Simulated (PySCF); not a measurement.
# How long does PBE0 take for C5H11OS?

C5H11OS (SMILES CCC([S-])COC) has 18 atoms, and is taken here with a charge of −1 and with spin multiplicity 1. A TDDFT calculation at the PBE0/def2-SVPD level (238 basis functions) finished in 31 s in PySCF, on 1 thread of an Arm Neoverse V2. Every run below took under a minute.

Neighbour distances: C–S 1.82 Å, C–O 1.41 to 1.42 Å, C–C 1.52 to 1.54 Å, C–H 1.09 to 1.10 Å. TDDFT calculations with polarisability, run with PySCF 2.14.0 (with in-house routines). Settings: density fitting. Each one ran with 1 thread of an Arm Neoverse V2.
- revPBE (def2-SVP, 157 functions; 3 singlets; also fields on a grid): 25 s; lowest singlet excitation 3.64 eV, HOMO–LUMO gap 3.61 eV
- PBE0 (def2-SVPD, 238 functions; 6 singlets and 2 triplets): 31 s; lowest singlet excitation 3.67 eV, HOMO–LUMO gap 4.51 eV

No cost ratio is given, since the runs differ in settings.

Times are wall-clock times, each measured once on a host shared with other jobs, which makes it rough. Results belong to these settings; their convergence is not shown here.
